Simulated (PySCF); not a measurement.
# How long does CAM-B3LYP take for C5H6ClF2?

C5H6ClF2 has 14 atoms, and is taken here with a charge of +1 and with spin multiplicity 1. A run at the CAM-B3LYP-D3(BJ)/def2-SVPD level (221 basis functions) took 11 s in PySCF, on 1 thread of an Arm Neoverse V2.

Neighbour distances: C–Cl 1.90 Å, C–F 1.35 to 1.36 Å, C–C 1.44 to 1.53 Å, C–H 1.08 to 1.09 Å. Single points, run with PySCF 2.14.0 (with in-house routines). Settings: density fitting. Each one ran with 1 thread of an Arm Neoverse V2.

| Method | Basis | Energy (hartree) | HOMO–LUMO gap (eV) | Wall time |
| --- | --- | --- | --- | --- |
| CAM-B3LYP-D3(BJ) | def2-SVPD (221 functions) | −853.08564 | 6.37 | 11 s |
| ωB97X-D3(BJ) | ma-def2-SVP (178 functions) | −853.32456 | 8.42 | 10 s |

No cost ratio is given, since the runs differ in settings.

Each time is the wall time of a single run on a shared host, where other jobs can slow it. The results hold for the settings shown, and need not be converged.
